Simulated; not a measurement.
# What HF and r²SCAN cost for C4H8GeO2

C4H8GeO2 (SMILES O=CO[CH]1C[CH2][GeH2]1) has 15 atoms, and is taken here as neutral and with spin multiplicity 1. A run at the r²SCAN-D4/def2-SVP level (156 basis functions) took 2.4 s, on 4 threads of an Arm Neoverse V1. Every run below took under ten seconds.

Neighbour distances include: Ge–C 1.99 to 2.00 Å, C–O 1.20 to 1.44 Å, C–C 1.54 Å, Ge–H 1.51 Å. Single points, run with an electronic-structure code. Each run used 4 threads of an Arm Neoverse V1.

| Method | Basis | Energy (hartree) | Wall time | Notes |
| --- | --- | --- | --- | --- |
| r²SCAN-D4 | def2-SVP (156 functions) | −2383.99349 | 2.4 s | no search from other starts |
| HF | STO-3G (56 functions) | −2353.70750 | 0.30 s |  |

No ratio is drawn from the two times, since the runs differ in settings.

The r²SCAN-D4/def2-SVP run was launched with `dft run input.yaml --threads 4 --pin off --max-ram 7830MiB --events-out events.jsonl --progress --plain --runs-dir runs`.

Times are wall-clock times, each measured once on a host shared with other jobs, which makes it rough. The times of the program are those of a development build of December 2026. Unless noted, its times include a search for a lower state from other starts. Results belong to these settings; their convergence is not shown here.
